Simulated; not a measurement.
# How long does RPA@PBE take for Ca6?

Ca6 has 6 atoms, and is taken here with a charge of −1 and with spin multiplicity 2. A run at the RPA@PBE/def2-TZVPD level (216 basis functions) finished in 33 s, on 4 threads of an Arm Neoverse V1, building on an earlier run.

Neighbour distances: Ca–Ca 3.64 to 4.02 Å. Single points, computed with an electronic-structure code. Settings: unrestricted; no search from other starts. Each run used 4 threads of an Arm Neoverse V1.

| Method | Basis | Energy (hartree) | Correlation energy (hartree) | Wall time | Notes |
| --- | --- | --- | --- | --- | --- |
| PBE | def2-TZVPD (216 functions) | −4064.16428 | – | 50 s | started from an earlier run; also forces |
| revPBE | def2-TZVPD (216 functions) | −4064.87029 | – | 42 s | started from an earlier run |
| r²SCAN | def2-TZVPD (216 functions) | −4065.24192 | – | 2.3 min | started from an earlier run |
| HF | STO-3G (78 functions) | −4019.85212 | – | 2.1 s |  |
| B3LYP | def2-TZVPD (216 functions) | −4065.57021 | – | 31 s | started from an earlier run |
| PBE0 | def2-TZVPD (216 functions) | −4064.42797 | – | 61 s | started from an earlier run |
| r²SCAN0 | def2-TZVPD (216 functions) | −4065.24517 | – | 2.4 min | started from an earlier run |
| MP2 | def2-TZVPD (216 functions) | −4061.72913 | −1.19157 | 46 s | 30 frozen orbitals; started from an earlier run |
| RPA@PBE | def2-TZVPD (216 functions) | −4062.49084 | −2.07834 | 33 s | 30 frozen orbitals; started from an earlier run |

No ratio to PBE/def2-TZVPD is drawn for the higher levels, since the runs differ in settings. The highest filled level lies above zero in at least one run, where the extra charge is then held only by the finite basis. ⟨S²⟩ of the unrestricted determinant reaches 3.78, against 0.75 for a pure spin state.

The RPA@PBE/def2-TZVPD run was launched with `dft run in.yaml --threads 4 --pin off --events-out ev --progress --plain --max-ram 4787MiB`.

Times are wall-clock times, each measured once on a host shared with other jobs, which makes it rough. The times of the program are those of a development build of December 2026. Results belong to these settings; their convergence is not shown here.
